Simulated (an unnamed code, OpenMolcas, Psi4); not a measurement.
# How long does CCSD(T) take for BH2O2F?

BH2O2F (SMILES OB(O)F) has 6 atoms, and is taken here as neutral and with spin multiplicity 1.

Neighbour distances: B–F 1.33 Å, B–O 1.35 to 1.36 Å, O–H 0.96 Å. The geometry need not be a minimum. Single points, computed with the unnamed code.

| Method | Basis | Energy (hartree) | Correlation energy (hartree) | HOMO–LUMO gap (eV) | Wall time | Hardware | Notes |
| --- | --- | --- | --- | --- | --- | --- | --- |
| LDA | def2-TZVPP | −274.65881 | – | – | 0.50 s | 4 threads, Intel Xeon Platinum 8259CL (Cascade Lake) |  |
| PBE-D4 | def2-TZVPP | −276.35186 | – | – | 0.80 s | 4 threads, Intel Xeon Platinum 8259CL (Cascade Lake) |  |
| B97M-V | def2-TZVPP | −276.57322 | – | – | 2.3 s | 4 threads, Intel Xeon Platinum 8259CL (Cascade Lake) |  |
| r²SCAN-D4 | def2-TZVPP | −276.51607 | – | – | 1.4 s | 4 threads, Intel Xeon Platinum 8259CL (Cascade Lake) |  |
| HF | def2-SVPD (105 functions) | −275.00116 | – | 15.87 | 5.7 s | 1 thread, Arm Neoverse N1 |  |
| B3LYP-D4 | def2-TZVPP | −276.65534 | – | – | 1.1 s | 4 threads, Intel Xeon Platinum 8259CL (Cascade Lake) |  |
| PBE0-D4 | def2-TZVPP | −276.35691 | – | 10.18 | 1.0 s | 4 threads, Intel Xeon Platinum 8259CL (Cascade Lake) |  |
| ωB97M-V | def2-TZVPP | −276.57052 | – | – | 2.5 s | 4 threads, Intel Xeon Platinum 8259CL (Cascade Lake) |  |
| B2PLYP | def2-TZVPP | −276.47703 | – | – | 1.6 s | 4 threads, Intel Xeon Platinum 8259CL (Cascade Lake) | 4 frozen orbitals |
| MP2 | def2-QZVPP | −276.22812 | −0.89015 | – | 5.5 s | 4 threads, Intel Xeon Platinum 8259CL (Cascade Lake) | 4 frozen orbitals |
| RPA@PBE | def2-TZVPP | −276.51939 | −1.23820 | – | 1.8 s | 4 threads, Intel Xeon Platinum 8259CL (Cascade Lake) | 4 frozen orbitals |
| CCSD(T) | def2-TZVPP | −276.17881 | −0.85374 | – | 11 s | 4 threads, Intel Xeon Platinum 8259CL (Cascade Lake) | 4 frozen orbitals |

On like hardware and at like settings, B2PLYP/def2-TZVPP took about 0.73 times as long as B97M-V/def2-TZVPP, RPA@PBE/def2-TZVPP about 0.77 times and CCSD(T)/def2-TZVPP about 4.7 times. A ratio under one can come from fewer iterations or a quieter host. No ratio to B97M-V/def2-TZVPP is drawn for MP2/def2-QZVPP, since the runs differ in settings.

Neighbour distances: B–F 1.33 Å, B–O 1.35 to 1.36 Å, O–H 0.96 Å. Single points, run with the unnamed code.

| Method | Basis | Energy (hartree) | Dipole (D) | Wall time | Hardware | Notes |
| --- | --- | --- | --- | --- | --- | --- |
| PBE-D4 | def2-TZVPP | −276.35179 | 1.83 | 0.59 s | 4 threads, AMD EPYC 7R13 (Zen 3) | also forces |
| ωB97M-V | def2-QZVPP | −276.58520 | 1.86 | 2.9 s | 1 × NVIDIA H100 + 4 threads, AMD EPYC 7R13 (Zen 3) | also forces |
| MP2 | def2-QZVPP | −276.22805 | – | 2.3 s | 1 × NVIDIA H100 + 4 threads, AMD EPYC 7R13 (Zen 3) |  |
| CCSD(T) | def2-TZVPP | −276.17873 | – | 2.0 s | 1 × NVIDIA H100 + 4 threads, AMD EPYC 7R13 (Zen 3) |  |

No ratio to PBE-D4/def2-TZVPP is drawn for ωB97M-V/def2-QZVPP, MP2/def2-QZVPP or CCSD(T)/def2-TZVPP, since the runs differ in hardware and settings.

Neighbour distances: B–F 1.33 Å, B–O 1.35 to 1.36 Å, O–H 0.96 Å. Single points, computed with Psi4 1.11.

| Method | Basis | Energy (hartree) | Correlation energy (hartree) | HOMO–LUMO gap (eV) | Dipole (D) | Notes |
| --- | --- | --- | --- | --- | --- | --- |
| r²SCAN-D4 | def2-SVP (66 functions) | −276.17389 | – | 9.35 | 1.98 | density fitting |
| HF | def2-SVPD (105 functions) | −275.00116 | – | 15.87 | 2.00 |  |
| PBE0 | def2-SVP (66 functions) | −276.01945 | – | 10.83 | 2.00 |  |
| B2PLYP | def2-TZVP (136 functions) | −276.47210 | – | – | – | 4 frozen orbitals; density fitting for correlation |
| MP2 | def2-SVPD (105 functions) | −275.66546 | −0.66430 | – | – | 4 frozen orbitals |
| CISD | def2-SV(P) (60 functions) | −275.52402 | −0.56489 | – | – | 4 frozen orbitals |
| CCSD | def2-SVPD (105 functions) | −275.67824 | −0.67708 | – | – | 4 frozen orbitals |

MP2/def2-SVPD gives 98 % of the correlation energy of CCSD/def2-SVPD.

The geometry is the same as just above. Single points, computed with OpenMolcas 26.06. Settings: def2-SVPD (105 functions). Hardware for each run: 1 thread of an Intel Xeon Platinum 8259CL (Cascade Lake).

| Method | Energy (hartree) | Correlation energy (hartree) | HOMO–LUMO gap (eV) | Dipole (D) | Notes |
| --- | --- | --- | --- | --- | --- |
| PBE | −276.04119 | – | 7.28 | 1.84 | also forces |
| r²SCAN | −276.19699 | – | 8.41 | 1.88 | also forces |
| HF | −275.00116 | – | 15.87 | 2.00 | also forces |
| PBE0 | −276.04427 | – | 9.72 | 1.90 | also forces |
| B2PLYP | −276.11396 | – | – | – | 4 frozen orbitals |
| MP2 | −275.66546 | −0.66430 | – | – | 4 frozen orbitals |
| CCSD(T) | −275.69514 | −0.69397 | – | – | 4 frozen orbitals; Cholesky decomposition |

The CCSD(T)/def2-SVPD run was launched with `pymolcas calc.input > calc.log`.

Each time is the wall time of a single run on a shared host, where other jobs can slow it. Other jobs may have used the GPU too. The times of the unnamed code are those of a development build of December 2026. Unless noted, its times include a search for a lower state from other starts. The results hold for the settings shown, and need not be converged.
